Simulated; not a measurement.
# Ti2MoPt at 2 levels of theory: results, times and hardware

The system is a crystal of composition Ti2MoPt. A relaxation of cell and atoms at the r²SCAN level (4 atoms, 12×12×12 k mesh) finished in 67 s, on 1 thread of an Arm Neoverse V2. Every run below took under five minutes.

Starting cell: 4 atoms, space group Fm-3m, edges of 4.428 Å, angles of 60°, 15.35 Å³ per atom. Relaxations of cell and atoms, computed with an electronic-structure code. Settings: a 12×12×12 k mesh; no spin polarisation.
- PBE (plane waves to 420 eV with PAW): 27 s on 1 thread of an Intel Xeon Platinum 8488C (Sapphire Rapids); relaxed volume 15.54 Å³/atom, no gap
- r²SCAN (plane waves to 500 eV with PAW): 67 s on 1 thread of an Arm Neoverse V2; relaxed volume 15.32 Å³/atom, no gap

No cost ratio is given, since the runs differ in hardware and settings.

The r²SCAN run was launched with `dft run input.yaml --threads 1 --pin off --max-ram 2560MiB --backend cpu --events-out ev --progress --plain --runs-dir out`.

Times are wall-clock times, each measured once on a shared host, where other jobs can slow it. The times of the program are those of a development build of December 2026. The results hold for the settings shown, and need not be converged.
